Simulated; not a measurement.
The cost of calculations on C6H16GeO2

C6H16GeO2 has 25 atoms, and is taken here as neutral and with spin multiplicity 3, which need not be its ground state. A run at the PBE0-D4/def2-TZVP level (392 basis functions) took 4.8 s, on one NVIDIA H100 GPU and 2 threads of an AMD EPYC 7R13 (Zen 3). Every run below took under ten seconds.

Neighbour distances include: Ge–O 1.80 to 1.81 Å, Ge–C 1.95 to 1.96 Å, C–O 1.42 Å, C–C 1.52 Å. Single points, computed with an electronic-structure code. Settings: def2-TZVP (392 functions); unrestricted; no search from other starts. Each run used one NVIDIA H100 GPU and 2 threads of an AMD EPYC 7R13 (Zen 3).

Method     Energy (hartree)  Wall time  Notes
PBE-D4     −2464.91433       3.0 s      started from an earlier run
r²SCAN-D4  −2465.46742       4.8 s      started from an earlier run
PBE0-D4    −2464.97961       4.8 s

No ratio to PBE-D4 is drawn for r²SCAN-D4 or PBE0-D4, because of different settings or a start from an earlier run.

The PBE0-D4 run was launched with:
    dft run in.yaml --threads 2 --pin off --events-out ev --progress --plain --max-ram 22528MiB --backend cuda --devices 0, --max-vram 18GiB

Each time is the wall time of a single run on a shared host, where other jobs can slow it. Other jobs may have used the GPU too. The times of the program are those of a development build of December 2026. Results belong to these settings; their convergence is not shown here.
